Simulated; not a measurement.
# What PBE and PBE0-DH cost for Li7O3

Li7O3 has 10 atoms, and is taken here as neutral and with spin multiplicity 2. A run at the PBE0-DH/6-31G* level (140 basis functions) needed 23 s, on 4 threads of an Arm Neoverse V1. Every run below took under a minute.

Neighbour distances: Li–O 1.67 to 1.94 Å, Li–Li 2.23 to 3.09 Å. Single points, run with an electronic-structure code. Settings: unrestricted; no search from other starts. Hardware for each run: 4 threads of an Arm Neoverse V1.
- PBE-D4 (def2-TZVP, 191 functions; started from an earlier run): 3.5 s; energy −278.38830 hartree
- r²SCAN-D4 (def2-TZVP, 191 functions; started from an earlier run): 9.0 s; energy −278.63166 hartree
- PBE0-D4 (def2-TZVP, 191 functions; started from an earlier run): 5.5 s; energy −278.39040 hartree
- PBE0-DH (6-31G*, 140 functions; 3 frozen orbitals; also forces): 23 s; energy −278.24641 hartree

No ratio to PBE-D4/def2-TZVP is drawn for r²SCAN-D4/def2-TZVP, PBE0-D4/def2-TZVP or PBE0-DH/6-31G*, because of different settings or a start from an earlier run.

The PBE0-DH/6-31G* run was launched with `dft run in.yaml --threads 4 --pin off --events-out ev --progress --plain --max-ram 3916MiB`.

Each time is the wall time of a single run on a shared host, where other jobs can slow it. The times of the program are those of a development build of December 2026. Results belong to these settings; their convergence is not shown here.
